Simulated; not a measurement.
# BH2OClF: results and run times by method

BH2OClF has 6 atoms, and is taken here with a charge of +1 and with spin multiplicity 1. A run at the CCSD(T)/def2-TZVPP level (163 basis functions) finished in 37 s, on 2 threads of an Arm Neoverse V1. Every run below took under a minute.

Neighbour distances include: B–Cl 1.92 Å, B–F 1.28 Å, B–O 1.30 Å, Cl–H 1.30 Å. Single points, run with an electronic-structure code. Settings: def2-TZVPP (163 functions). Each one ran with 2 threads of an Arm Neoverse V1.
- PBE-D4: 1.6 s; energy −660.82904 hartree
- r²SCAN-D4: 3.8 s; energy −661.10503 hartree
- B3LYP-D4: 2.2 s; energy −661.25034 hartree
- PBE0-D4: 2.2 s; energy −660.86838 hartree, HOMO–LUMO gap 10.35 eV
- ωB97M-V: 7.5 s; energy −661.14926 hartree
- CCSD(T) (8 frozen orbitals): 37 s; energy −660.39832 hartree, correlation energy −0.81771 hartree

With matching settings and hardware, r²SCAN-D4 took about 2.3 times as long as PBE-D4, ωB97M-V about 4.6 times and CCSD(T) about 22 times.

The CCSD(T) run was launched with `dft run in.yaml --threads 2 --pin off --events-out ev --progress --plain --max-ram 4352MiB`.

Each time is the wall time of a single run on a shared host, where other jobs can slow it. The times of the program are those of a development build of December 2026. Unless noted, its times include a search for a lower state from other starts. Results belong to these settings; their convergence is not shown here.
